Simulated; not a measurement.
# What PBE and CCSD(T) cost for CH8NSi

CH8NSi has 11 atoms, and is taken here with a charge of +1 and with spin multiplicity 1. A run at the CCSD(T)/def2-TZVPP level (216 basis functions) took 41 s, on 2 threads of an Intel Xeon.

Neighbour distances include: Si–N 1.87 Å, Si–C 1.83 Å, C–N 1.52 Å, Si–H 1.47 Å. No bond of normal length joins CH6NSi and H2, which come within 2.44 Å. Single points, run with an electronic-structure code. Settings: def2-TZVPP (216 functions). Hardware for each run: 2 threads of an Intel Xeon.

| Method | Energy (hartree) | Correlation energy (hartree) | HOMO–LUMO gap (eV) | Wall time | Notes |
| --- | --- | --- | --- | --- | --- |
| PBE-D4 | −386.62944 | – | – | 2.7 s |  |
| r²SCAN-D4 | −386.82234 | – | – | 4.4 s |  |
| B3LYP-D4 | −386.94699 | – | – | 3.3 s |  |
| PBE0-D4 | −386.67185 | – | 8.73 | 3.2 s |  |
| ωB97M-V | −386.82462 | – | – | 9.0 s |  |
| CCSD(T) | −386.26343 | −0.59095 | – | 41 s | 7 frozen orbitals |

On like hardware and at like settings, r²SCAN-D4 took about 1.6 times as long as PBE-D4, ωB97M-V about 3.3 times and CCSD(T) about 15 times.

The CCSD(T) run was launched with `dft run in.yaml --threads 2 --pin off --events-out ev --progress --plain --max-ram 4352MiB`.

Each time is the wall time of a single run on a shared host, where other jobs can slow it. The times of the program are those of a development build of December 2026. Unless noted, its times include a search for a lower state from other starts. Results belong to these settings; their convergence is not shown here.
